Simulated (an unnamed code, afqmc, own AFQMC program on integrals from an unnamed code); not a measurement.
The cost of calculations on CH2Ge

CH2Ge has 4 atoms, and is taken here as neutral and with spin multiplicity 3, which need not be its ground state. A run at the CCSDT(Q)/cc-pVTZ level (101 basis functions) took 16 s in the unnamed code, on one NVIDIA H100 GPU and 2 threads of an AMD EPYC 7R13 (Zen 3).

Neighbour distances: Ge–C 1.90 Å, Ge–H 1.59 Å, C–H 1.09 Å. Single points, run with the unnamed code.

Method    Basis                       Energy (hartree)  Correlation energy (hartree)  Dipole (D)  Wall time  Hardware                                            Notes
PBE       cc-pVTZ (101 functions)     −2115.82378       –                             –           8.0 s      1 × NVIDIA H100 + 2 threads, AMD EPYC 7R13 (Zen 3)  unrestricted
r²SCAN    cc-pVTZ (101 functions)     −2116.16075       –                             0.62        4.4 s      1 × NVIDIA H100 + 2 threads, AMD EPYC 7R13 (Zen 3)  unrestricted; also forces
HF        cc-pVTZ (101 functions)     −2114.32268       –                             –           7.5 s      1 thread, AMD EPYC 7R13 (Zen 3)                     unrestricted
B3LYP     cc-pVTZ (101 functions)     −2116.24634       –                             –           4.4 s      1 × NVIDIA H100 + 2 threads, AMD EPYC 7R13 (Zen 3)  unrestricted
r²SCANh   cc-pVTZ (101 functions)     −2116.15114       –                             –           8.0 s      1 × NVIDIA H100 + 2 threads, AMD EPYC 7R13 (Zen 3)  unrestricted
ωB97M-V   cc-pVTZ (101 functions)     −2116.05503       –                             0.66        9.0 s      1 × NVIDIA H100 + 2 threads, AMD EPYC 7R13 (Zen 3)  unrestricted; also forces
B2PLYP    cc-pVTZ (101 functions)     −2115.74248       –                             –           3.2 s      1 × NVIDIA H100 + 2 threads, AMD EPYC 7R13 (Zen 3)  15 frozen orbitals; unrestricted
RPA@PBE   cc-pVTZ (101 functions)     −2114.70443       −0.42510                      –           7.0 s      1 × NVIDIA H100 + 2 threads, AMD EPYC 7R13 (Zen 3)  15 frozen orbitals; unrestricted
CCSD(T)   cc-pVTZ (101 functions)     −2114.57109       −0.25506                      –           11 s       1 × NVIDIA H100 + 2 threads, AMD EPYC 7R13 (Zen 3)  15 frozen orbitals; restricted open-shell; also forces
CCSD(T)   def2-QZVPP (206 functions)  −2114.58857       −0.26701                      –           10 s       1 × NVIDIA H100 + 2 threads, AMD EPYC 7R13 (Zen 3)  15 frozen orbitals; restricted open-shell
CCSDT(Q)  cc-pVTZ (101 functions)     −2114.57338       −0.25735                      –           16 s       1 × NVIDIA H100 + 2 threads, AMD EPYC 7R13 (Zen 3)  15 frozen orbitals; restricted open-shell
CCSDTQ    cc-pVDZ (51 functions)      −2114.44959       −0.21472                      –           57 s       1 × NVIDIA H100 + 2 threads, AMD EPYC 7R13 (Zen 3)  15 frozen orbitals; restricted open-shell

No ratio to PBE/cc-pVTZ is drawn for the higher levels, because of different settings or searches for a lower state. CCSDT(Q)/cc-pVTZ lies 2.29 millihartree below CCSD(T)/cc-pVTZ. The T1 diagnostic reaches 0.047, so coupled cluster is less dependable here than usual. A busy host probably lengthened the run of CCSDTQ/cc-pVDZ.

Another geometry was used too. Neighbour distances: Ge–C 1.70 Å, Ge–H 1.53 Å, C–H 1.08 Å. Single point, run with afqmc (an in-house AFQMC program). Settings: cc-pVTZ (101 functions); unrestricted; 10 correlated electrons; integrals made beforehand; AFQMC/CISD (phaseless, with the CISD trial state; statistical error 0.19 millihartree) on one NVIDIA H100 GPU and 2 threads of an AMD EPYC 7R13 (Zen 3). Result: energy −2114.53585 hartree.

The CCSDT(Q)/cc-pVTZ run was launched with:
    dft run in.yaml --threads 2 --pin off --events-out ev --progress --plain --max-ram 24576MiB --backend cuda --devices 0, --max-vram 18GiB

Times are wall-clock times, each measured once on a host shared with other jobs, which makes it rough. Other jobs may have used the GPU too. The times of the unnamed code are those of a development build of December 2026. Unless noted, its times include a search for a lower state from other starts. Results belong to these settings; their convergence is not shown here.
